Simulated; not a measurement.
What PBE and CCSD(T) cost for C4H3F3O2

C4H3F3O2 has 12 atoms, and is taken here with a charge of +1 and with spin multiplicity 2. A run at the CCSD(T)/def2-TZVPP level (321 basis functions) needed 2.9 min, on one NVIDIA H100 GPU and 2 threads of an AMD EPYC 7R13 (Zen 3). Every run below took under five minutes.

Neighbour distances include: C–F 1.32 to 1.34 Å, C–O 1.21 to 1.33 Å, C–C 1.34 to 1.55 Å, O–H 0.96 Å. Single points, computed with an electronic-structure code. Settings: unrestricted. Each run used one NVIDIA H100 GPU and 2 threads of an AMD EPYC 7R13 (Zen 3).

Method     Basis                       Energy (hartree)  Correlation energy (hartree)  Wall time  Notes
PBE-D4     def2-TZVPP (321 functions)  −603.48355        –                             13 s
r²SCAN-D4  def2-TZVPP (321 functions)  −603.81662        –                             13 s
B3LYP-D4   def2-TZVPP (321 functions)  −604.09401        –                             10 s
PBE0-D4    def2-TZVPP (321 functions)  −603.46703        –                             19 s
ωB97M-V    def2-TZVPP (321 functions)  −603.92035        –                             14 s
B2PLYP     def2-TZVPP (321 functions)  −603.69357        –                             7.5 s      9 frozen orbitals
MP2        def2-QZVPP (603 functions)  −603.10144        −1.89885                      16 s       9 frozen orbitals
CCSD(T)    def2-TZVPP (321 functions)  −603.03963        −1.86295                      2.9 min    9 frozen orbitals

No ratio to PBE-D4/def2-TZVPP is drawn for the higher levels, because of different settings or searches for a lower state. ⟨S²⟩ of the unrestricted determinant reaches 0.98, against 0.75 for a pure spin state.

The CCSD(T)/def2-TZVPP run was launched with:
    dft run in.yaml --threads 2 --pin off --events-out ev --progress --plain --max-ram 32768MiB --backend cuda --devices 0, --max-vram 18GiB

Times are wall-clock times, each measured once on a shared host, where other jobs can slow it. Other jobs may have used the GPU too. The times of the program are those of a development build of December 2026. Unless noted, its times include a search for a lower state from other starts. The results hold for the settings shown, and need not be converged.
